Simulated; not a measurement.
# The cost of calculations on AlSi2H5F2

AlSi2H5F2 (SMILES [F][AlH][SiH2][SiH2]F) has 10 atoms, and is taken here as neutral and with spin multiplicity 1. A run at the CCSD(T)/def2-SVP level (107 basis functions) took 7.2 s, on 1 thread of an AMD EPYC 9R45 (Zen 5). Every run below took under ten seconds.

Neighbour distances include: Si–Si 2.34 Å, Al–Si 2.46 Å, Si–F 1.62 Å, Al–F 1.67 Å. Single points, computed with an electronic-structure code. Hardware for each run: 1 thread of an AMD EPYC 9R45 (Zen 5).

| Method | Basis | Energy (hartree) | Correlation energy (hartree) | Wall time | Notes |
| --- | --- | --- | --- | --- | --- |
| MP2 | def2-TZVPP (258 functions) | −1022.64636 | −0.82139 | 6.0 s | 17 frozen orbitals |
| CCSD(T) | def2-SVP (107 functions) | −1021.96235 | −0.69220 | 7.2 s | 17 frozen orbitals |

No cost ratio is given, since the runs differ in settings.

Another geometry was used too. Neighbour distances include: Si–Si 2.32 Å, Al–Si 2.42 Å, Si–F 1.63 Å, Al–F 1.65 Å. Single point, run with an electronic-structure code. Settings: def2-SVP (107 functions); no search from other starts. r²SCAN-D4 took 1.5 s on 1 thread of an AMD EPYC 9R45 (Zen 5). Result: energy −1023.63221 hartree, HOMO–LUMO gap 4.71 eV.

The CCSD(T)/def2-SVP run was launched with `dft run input.yaml --threads 1 --pin off --max-ram 2610MiB --events-out events.jsonl --progress --plain --runs-dir runs`.

Each time is the wall time of a single run on a shared host, where other jobs can slow it. The times of the program are those of a development build of December 2026. Unless noted, its times include a search for a lower state from other starts. The results hold for the settings shown, and need not be converged.
